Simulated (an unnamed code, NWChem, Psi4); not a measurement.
# How long does CCSD(T) take for C4H8O?

C4H8O (SMILES C=COCC) has 13 atoms, and is taken here as neutral and with spin multiplicity 3, which need not be its ground state. A run at the CCSD(T)/cc-pVDZ level (110 basis functions) finished in 8.1 min in the unnamed code, on 1 thread of an Arm Neoverse N1.

Neighbour distances: C–O 1.34 to 1.42 Å, C–C 1.33 to 1.51 Å, C–H 1.08 to 1.10 Å. Single points, run with the unnamed code. Settings: cc-pVDZ (110 functions); unrestricted. Each run used 1 thread of an Arm Neoverse N1.

| Method | Energy (hartree) | Correlation energy (hartree) | Wall time | Notes |
| --- | --- | --- | --- | --- |
| PBE | −231.96880 | – | 30 s |  |
| SVWN5 | −230.23209 | – | 17 s |  |
| r²SCAN | −232.14358 | – | 54 s |  |
| HF | −230.83600 | – | 12 s |  |
| BHLYP | −232.13799 | – | 36 s |  |
| PBE0 | −232.00293 | – | 35 s |  |
| ωB97M-V | −232.14990 | – | 4.3 min |  |
| B2PLYP | −232.01574 | – | 44 s | 5 frozen orbitals |
| MP2 | −231.53357 | −0.69757 | 13 s | 5 frozen orbitals |
| RPA@PBE | −231.95837 | −1.16789 | 62 s | 5 frozen orbitals |
| CCSD(T) | −231.61899 | −0.78300 | 8.1 min | 5 frozen orbitals |

No ratio to PBE is drawn for the higher levels, because of different settings or searches for a lower state. MP2 gives 89 % of the correlation energy of CCSD(T).

The geometry is the same as above. Single points, run with Psi4 1.11. Settings: cc-pVDZ (110 functions); unrestricted.

| Method | Energy (hartree) | Correlation energy (hartree) | Dipole (D) | Notes |
| --- | --- | --- | --- | --- |
| PBE | −231.96879 | – | 1.53 |  |
| HF | −230.83600 | – | 1.46 |  |
| TPSSh | −232.29563 | – | 1.48 |  |
| DSD-PBEP86 | −231.77311 | – | – | 5 frozen orbitals; density fitting for correlation |
| MP2 | −231.53357 | −0.69757 | – | 5 frozen orbitals |
| MP3 | −231.58462 | −0.74862 | – | 5 frozen orbitals |

The geometry is the same as above. Single points, run with NWChem 7.3.0. Settings: cc-pVDZ (110 functions); unrestricted.

| Method | Energy (hartree) | Correlation energy (hartree) | Dipole (D) | Notes |
| --- | --- | --- | --- | --- |
| PBE | −231.96880 | – | 1.53 |  |
| M06-L | −232.23971 | – | 1.54 |  |
| HF | −230.83600 | – | 1.46 |  |
| PBE0 | −232.00293 | – | 1.48 |  |
| B2PLYP | −232.01574 | – | – | 5 frozen orbitals |
| MP2 | −231.53357 | −0.69757 | – | 5 frozen orbitals |

The CCSD(T) run was launched with `dft run run.yaml --threads 1 --pin off --max-ram 3480MiB --events-out events.jsonl --progress --plain --runs-dir runs`.

Each time is the wall time of a single run on a shared host, where other jobs can slow it. The times of the unnamed code are those of a development build of December 2026. Unless noted, its times include a search for a lower state from other starts. Results belong to these settings; their convergence is not shown here.
